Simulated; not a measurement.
# C3H6SiTe: results and run times by method

C3H6SiTe (SMILES CC1=C[Te][SiH2]1) has 11 atoms, and is taken here as neutral and with spin multiplicity 1. A run at the CCSD(T)/def2-TZVPP level (269 basis functions) needed 5.8 min, on 4 threads of an Arm Neoverse V1. Every run below took under ten minutes.

Neighbour distances include: Si–Te 2.51 Å, C–Te 2.13 Å, Si–C 1.86 Å, C–C 1.34 to 1.49 Å. Single points, computed with an electronic-structure code. Settings: core potential. Each run used 4 threads of an Arm Neoverse V1.

| Method | Basis | Energy (hartree) | Correlation energy (hartree) | HOMO–LUMO gap (eV) | Dipole (D) | Wall time | Notes |
| --- | --- | --- | --- | --- | --- | --- | --- |
| PBE-D4 | def2-TZVPP (269 functions) | −675.17433 | – | 2.96 | 1.56 | 3.6 s | also forces |
| r²SCAN-D4 | def2-TZVPP (269 functions) | −675.48814 | – | 3.33 | 1.70 | 7.0 s | also forces |
| B3LYP-D4 | def2-TZVPP (269 functions) | −675.61123 | – | 4.29 | 1.58 | 7.0 s | also forces |
| PBE0-D4 | def2-TZVPP (269 functions) | −675.23449 | – | 4.71 | – | 4.2 s |  |
| ωB97X-V | def2-TZVPP (269 functions) | −675.38336 | – | 8.81 | – | 11 s |  |
| B2PLYP | def2-TZVPP (269 functions) | −675.07199 | – | – | – | 9.0 s | 12 frozen orbitals |
| MP2 | def2-QZVPP (503 functions) | −674.35429 | −1.27648 | – | – | 32 s | 12 frozen orbitals |
| CCSD(T) | def2-TZVPP (269 functions) | −674.19163 | −1.12969 | – | – | 5.8 min | 12 frozen orbitals |

At the same numerical settings on the same kind of machine, r²SCAN-D4/def2-TZVPP took about 1.9 times as long as PBE-D4/def2-TZVPP, and B3LYP-D4/def2-TZVPP about 1.9 times. No ratio to PBE-D4/def2-TZVPP is drawn for the other higher levels, since the runs differ in settings.

The CCSD(T)/def2-TZVPP run was launched with `dft run in.yaml --threads 4 --pin off --events-out ev --progress --plain --max-ram 10444MiB`.

Times are wall-clock times, each measured once on a shared host, where other jobs can slow it. The times of the program are those of a development build of December 2026. Unless noted, its times include a search for a lower state from other starts. Results belong to these settings; their convergence is not shown here.
